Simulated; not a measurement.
# Timings for CH2BLi: r²SCAN and PBE0

CH2BLi (SMILES [Li-]1[BH][CH+]1) has 5 atoms, and is taken here as neutral and with spin multiplicity 3, which need not be its ground state. A run at the PBE0/def2-TZVPD level (109 basis functions) finished in 6.0 s, on 1 thread of an Intel Xeon Platinum 8488C (Sapphire Rapids). Every run below took under ten seconds.

Neighbour distances include: B–C 1.34 Å, Li–C 1.98 Å, Li–B 2.25 Å, C–H 1.08 Å. Single point, run with an electronic-structure code. Settings: def2-TZVPD (109 functions); unrestricted. PBE0 took 6.0 s on 1 thread of an Intel Xeon Platinum 8488C (Sapphire Rapids). Result: energy −71.41350 hartree.

Another geometry was used too. Neighbour distances include: B–C 1.35 Å, Li–C 1.93 Å, Li–B 2.26 Å, C–H 1.07 Å. Single point, run with an electronic-structure code. Settings: def2-SVP (47 functions); unrestricted; no search from other starts. r²SCAN-D4 took 2.6 s on 1 thread of an Arm Neoverse V2. Result: energy −71.39726 hartree.

The PBE0/def2-TZVPD run was launched with `dft run input.yaml --threads 1 --pin off --max-ram 2610MiB --events-out events.jsonl --progress --plain --runs-dir runs`.

Times are wall-clock times, each measured once on a shared host, where other jobs can slow it. The times of the program are those of a development build of December 2026. Unless noted, its times include a search for a lower state from other starts. Results belong to these settings; their convergence is not shown here.
